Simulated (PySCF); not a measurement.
# What PBE and PBE0 cost for C3H4N

C3H4N (SMILES [CH2]CC#N) has 8 atoms, and is taken here as neutral and with spin multiplicity 2. A run at the PBE0-D3(BJ)/def2-TZVP level (148 basis functions) took 5.8 s in PySCF, on 1 thread of an Arm Neoverse V2.

Neighbour distances: C–N 1.16 Å, C–C 1.47 to 1.49 Å, C–H 1.09 to 1.10 Å. Single points, computed with PySCF 2.14.0 (with in-house routines). Settings: def2-TZVP (148 functions); unrestricted; density fitting. Each run used 1 thread of an Arm Neoverse V2.

| Method | Energy (hartree) | Dipole (D) | Wall time |
| --- | --- | --- | --- |
| LDA | −169.91148 | 3.80 | 5.8 s |
| PBE-D3(BJ) | −171.23915 | 3.73 | 7.5 s |
| M06-L | −171.43296 | 3.78 | 18 s |
| BHandHLYP | −171.35358 | 3.93 | 5.2 s |
| CAM-B3LYP-D3(BJ) | −171.36917 | 3.86 | 6.6 s |
| PBE0-D3(BJ) | −171.25126 | 3.83 | 5.8 s |

With matching settings and hardware, PBE0-D3(BJ) took about 0.77 times as long as PBE-D3(BJ). A ratio under one can come from fewer iterations or a quieter host. No ratio to PBE-D3(BJ) is drawn for M06-L or CAM-B3LYP-D3(BJ), because of different settings or possibly different loads on the hosts.

Times are wall-clock times, each measured once on a shared host, where other jobs can slow it. Results belong to these settings; their convergence is not shown here.
